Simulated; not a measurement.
# C4W4 at 6 levels of theory: results, times and hardware

C4W4 has 8 atoms, and is taken here as neutral and with spin multiplicity 3, which need not be its ground state. A run at the MP2/def2-TZVP level (284 basis functions) finished in 34 s, on 4 threads of an Arm Neoverse V1, building on an earlier run. Every run below took under five minutes.

Neighbour distances: W–W 2.30 to 2.96 Å, W–C 1.85 to 2.84 Å, C–C 1.33 Å. Single points, computed with an electronic-structure code. Settings: def2-TZVP (284 functions); unrestricted; no search from other starts; core potential; started from an earlier run. Each one ran with 4 threads of an Arm Neoverse V1.

| Method | Energy (hartree) | Correlation energy (hartree) | Wall time | Notes |
| --- | --- | --- | --- | --- |
| LDA | −418.94583 | – | 7.5 s |  |
| PBE-D4 | −420.71683 | – | 17 s |  |
| r²SCAN-D4 | −420.74020 | – | 1.8 min |  |
| B3LYP-D4 | −420.73570 | – | 50 s |  |
| PBE0-D4 | −420.44176 | – | 2.2 min |  |
| MP2 | −418.96755 | −2.26562 | 34 s | 4 frozen orbitals |

No ratio to PBE-D4 is drawn for the higher levels, because of a start from an earlier run. ⟨S²⟩ of the unrestricted determinant reaches 5.49, against 2.00 for a pure spin state.

The MP2 run was launched with `dft run in.yaml --threads 4 --pin off --events-out ev --progress --plain --max-ram 4787MiB`.

Each time is the wall time of a single run on a host shared with other jobs, which makes it rough. The program was a development build of December 2026, and later builds may differ in speed. The results hold for the settings shown, and need not be converged.
